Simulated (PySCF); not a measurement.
# How long does B3LYP take for C3H13PSi3?

C3H13PSi3 (SMILES P[SiH]1C[SiH2]C[SiH2]C1) has 20 atoms, and is taken here as neutral and with spin multiplicity 1. An NMR calculation at the B3LYP/pcSseg-1 level (212 basis functions) finished in 71 s in PySCF, on 1 thread of an Arm Neoverse N1. Every run below took under five minutes.

Neighbour distances include: Si–P 2.27 Å, Si–C 1.88 to 1.89 Å, P–H 1.43 Å, Si–H 1.50 Å. NMR calculations, run with PySCF 2.14.0 (with in-house routines). Settings: pcSseg-1 (212 functions); density fitting. Hardware for each run: 1 thread of an Arm Neoverse N1.

| Method | Mean C shielding (ppm) | Mean H shielding (ppm) | HOMO–LUMO gap (eV) | Wall time | Notes |
| --- | --- | --- | --- | --- | --- |
| B3LYP | 184.2 | 29.44 | 7.11 | 71 s |  |
| PBE0 | 190.9 | 29.21 | 7.65 | 73 s | continuum solvent, tetrahydrofuran |

No cost ratio is given, since the runs differ in settings.

Times are wall-clock times, each measured once on a host shared with other jobs, which makes it rough. Results belong to these settings; their convergence is not shown here.
